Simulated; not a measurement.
# Hf2Ga: results and run times by method

The system is a crystal of composition Hf2Ga. A run at the r²SCAN level (3 atoms, 14×14×14 k mesh) needed 1.8 min, on 1 thread of an Intel Xeon at 2.5 GHz (Skylake/Cascade Lake).

Starting cell: 3 atoms, space group C2/m, edges of 3.980, 3.980 and 3.970 Å, angles of 101.6°, 101.6° and 101.4°, 19.50 Å³ per atom. Relaxation of cell and atoms, run with an electronic-structure code. Settings: plane waves to 420 eV with PAW; a 4×4×4 k mesh; no spin polarisation. PBE took 97 s on 1 thread of an Arm Neoverse V1. Result: relaxed volume 20.07 Å³/atom, no gap.

Another cell: 3 atoms, space group I4/mmm, edges of 5.850 Å, angles of 146.7°, 146.7° and 47.9°, 20.08 Å³ per atom. Single point with forces and stress, run with an electronic-structure code. Settings: plane waves to 500 eV with PAW; a 14×14×14 k mesh; no spin polarisation. r²SCAN took 1.8 min on 1 thread of an Intel Xeon at 2.5 GHz (Skylake/Cascade Lake). Result: no gap, pressure −2.0 GPa, largest force 0.024 eV/Å.

The r²SCAN run was launched with `dft run input.yaml --threads 1 --pin off --max-ram 2560MiB --backend cpu --events-out ev --progress --plain --runs-dir out`.

Each time is the wall time of a single run on a shared host, where other jobs can slow it. The times of the program are those of a development build of December 2026. The results hold for the settings shown, and need not be converged.
